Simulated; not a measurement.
# What HF and r²SCAN cost for C3H6ClLi

C3H6ClLi has 11 atoms, and is taken here as neutral and with spin multiplicity 1. A run at the r²SCAN-D4/def2-SVP level (99 basis functions) took 2.6 s, on 1 thread of an Arm Neoverse V2. Every run below took under ten seconds.

Neighbour distances include: C–Cl 1.70 Å, Li–Cl 2.34 Å, C–C 1.32 to 1.49 Å, Li–C 2.23 to 2.45 Å. Single points, computed with an electronic-structure code. Each one ran with 1 thread of an Arm Neoverse V2.
- r²SCAN-D4 (def2-SVP, 99 functions; no search from other starts): 2.6 s; energy −585.23041 hartree
- HF (STO-3G, 35 functions): 0.20 s; energy −577.55882 hartree

No ratio is drawn from the two times, since the runs differ in settings.

The r²SCAN-D4/def2-SVP run was launched with `dft run input.yaml --threads 1 --pin off --max-ram 2610MiB --events-out events.jsonl --progress --plain --runs-dir runs`.

Times are wall-clock times, each measured once on a host shared with other jobs, which makes it rough. The times of the program are those of a development build of December 2026. Unless noted, its times include a search for a lower state from other starts. Results belong to these settings; their convergence is not shown here.
